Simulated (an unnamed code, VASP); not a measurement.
# How long does r²SCAN take for Nb2SnAs4?

The system is a crystal of composition Nb2SnAs4. A relaxation of cell and atoms at the r²SCAN+rVV10 level (7 atoms, 6×6×6 k mesh) took 2.4 min in the unnamed code, on 4 threads of an Arm Neoverse V2.

Starting cell: 7 atoms, space group I-42m, edges of 7.001 Å, angles of 135.6°, 135.6° and 64.6°, 23.67 Å³ per atom. Relaxation of cell and atoms, computed with the unnamed code. Settings: plane waves to 500 eV with PAW; a 6×6×6 k mesh; no spin polarisation. r²SCAN+rVV10 took 2.4 min on 4 threads of an Arm Neoverse V2. Result: relaxed volume 25.88 Å³/atom, no gap.

The cell is the same as at the start above. Single point with forces and stress, computed with VASP 6.6.1. Settings: plane waves to 500 eV with PAW (As, Nb_sv, Sn_d); a 6×6×6 k mesh; no spin polarisation; PBEsol. Result: no gap, pressure 0.1 GPa, largest force 0.012 eV/Å.

The r²SCAN+rVV10 run was launched with `dft run input.yaml --threads 4 --pin off --max-ram 4608MiB --backend cpu --events-out ev --progress --plain --runs-dir out`.

Times are wall-clock times, each measured once on a host shared with other jobs, which makes it rough. The times of the unnamed code are those of a development build of December 2026. The results hold for the settings shown, and need not be converged.
